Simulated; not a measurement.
# How long does CCSD(T) take for C4H5BCl2O?

C4H5BCl2O (SMILES O=C1CC(B(Cl)Cl)C1) has 13 atoms, and is taken here as neutral and with spin multiplicity 1. A run at the CCSD(T)/def2-SVP level (145 basis functions) needed 32 s, on 4 threads of an Arm Neoverse V2. Every run below took under a minute.

Neighbour distances include: B–Cl 1.75 to 1.76 Å, C–O 1.19 Å, C–C 1.52 to 1.56 Å, B–C 1.56 Å. Single points, run with an electronic-structure code. Each run used 4 threads of an Arm Neoverse V2.

| Method | Basis | Energy (hartree) | Correlation energy (hartree) | Wall time | Notes |
| --- | --- | --- | --- | --- | --- |
| MP2 | def2-TZVPP (340 functions) | −1174.46050 | −1.34892 | 9.9 s | 16 frozen orbitals |
| CCSD(T) | def2-SVP (145 functions) | −1173.67369 | −1.15937 | 32 s | 16 frozen orbitals |

No ratio is drawn from the two times, since the runs differ in settings.

Another geometry was used too. Neighbour distances include: B–Cl 1.72 Å, C–O 1.19 Å, C–C 1.51 to 1.56 Å, B–C 1.59 Å. Single point, run with an electronic-structure code. Settings: def2-SVP (145 functions); no search from other starts. r²SCAN-D4 took 2.1 s on 4 threads of an Arm Neoverse V2. Result: energy −1175.29462 hartree.

The CCSD(T)/def2-SVP run was launched with `dft run input.yaml --threads 4 --pin off --max-ram 7830MiB --events-out events.jsonl --progress --plain --runs-dir runs`.

Times are wall-clock times, each measured once on a host shared with other jobs, which makes it rough. The program was a development build of December 2026, and later builds may differ in speed. Unless noted, its times include a search for a lower state from other starts. Results belong to these settings; their convergence is not shown here.
